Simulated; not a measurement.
# CBe at 10 levels of theory: results, times and hardware

CBe has 2 atoms, and is taken here as neutral and with spin multiplicity 3, which need not be its ground state. A run at the CCSD(T)/def2-QZVPP level (93 basis functions) finished in 14 s, on 4 threads of an Arm Neoverse N1. Every run below took under a minute.

Neighbour distances: Be–C 1.67 Å. Single points, run with an electronic-structure code. Settings: def2-QZVPP (93 functions); unrestricted.

| Method | Energy (hartree) | Correlation energy (hartree) | Wall time | Hardware | Notes |
| --- | --- | --- | --- | --- | --- |
| BLYP | −52.60251 | – | 10 s | 1 thread, Arm Neoverse N1 |  |
| PBE | −52.53119 | – | 8.0 s | 1 thread, Arm Neoverse N1 |  |
| B97M-V | −52.63646 | – | 23 s | 1 thread, Arm Neoverse N1 |  |
| r²SCAN | −52.58853 | – | 12 s | 1 thread, Arm Neoverse N1 |  |
| HF | −52.35115 | – | 1.9 s | 1 thread, Arm Neoverse N1 |  |
| B3LYP | −52.62246 | – | 6.0 s | 1 thread, Arm Neoverse N1 |  |
| PBE0 | −52.54013 | – | 5.5 s | 1 thread, Arm Neoverse N1 |  |
| ωB97M-V | −52.58956 | – | 6.0 s | 1 thread, Arm Neoverse N1 |  |
| B2PLYP | −52.56193 | – | 6.0 s | 1 thread, Arm Neoverse N1 | 2 frozen orbitals |
| CCSD(T) | −52.47946 | −0.12831 | 14 s | 4 threads, Arm Neoverse N1 | 2 frozen orbitals |

No ratio to PBE is drawn for the higher levels, because of different hardware or searches for a lower state. ⟨S²⟩ of the unrestricted determinant reaches 2.95, against 2.00 for a pure spin state. The T1 diagnostic reaches 0.064, so coupled cluster is less dependable here than usual.

The CCSD(T) run was launched with `dft run in.yaml --threads 4 --pin off --events-out ev --progress --plain --max-ram 9574MiB`.

Times are wall-clock times, each measured once on a host shared with other jobs, which makes it rough. The times of the program are those of a development build of December 2026. Unless noted, its times include a search for a lower state from other starts. The results hold for the settings shown, and need not be converged.
